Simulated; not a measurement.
The cost of calculations on C5H8BrF

C5H8BrF (SMILES FC1CCCC1Br) has 15 atoms, and is taken here as neutral and with spin multiplicity 1. A run at the CCSD(T)/def2-SVP level (156 basis functions) needed 2.6 min, on 2 threads of an Arm Neoverse V1. Every run below took under five minutes.

Neighbour distances: C–Br 1.95 Å, C–F 1.39 Å, C–C 1.52 to 1.56 Å, C–H 1.10 Å. Single points, run with an electronic-structure code. Hardware for each run: 2 threads of an Arm Neoverse V1.

Method   Basis                       Energy (hartree)  Correlation energy (hartree)  Wall time  Notes
MP2      def2-TZVPP (346 functions)  −2867.33937       −1.37243                      33 s       15 frozen orbitals
CCSD(T)  def2-SVP (156 functions)    −2866.51493       −1.20022                      2.6 min    15 frozen orbitals

No cost ratio is given, since the runs differ in settings.

Another geometry was used too. Neighbour distances: C–Br 1.96 Å, C–F 1.38 Å, C–C 1.52 to 1.54 Å, C–H 1.09 Å. Single point, computed with an electronic-structure code. Settings: def2-SVP (156 functions); no search from other starts. r²SCAN-D4 took 7.2 s on 2 threads of an Arm Neoverse V1. Result: energy −2868.65118 hartree, HOMO–LUMO gap 6.05 eV.

The CCSD(T)/def2-SVP run was launched with:
    dft run input.yaml --threads 2 --pin off --max-ram 5220MiB --events-out events.jsonl --progress --plain --runs-dir runs

Times are wall-clock times, each measured once on a host shared with other jobs, which makes it rough. The times of the program are those of a development build of December 2026. Unless noted, its times include a search for a lower state from other starts. The results hold for the settings shown, and need not be converged.
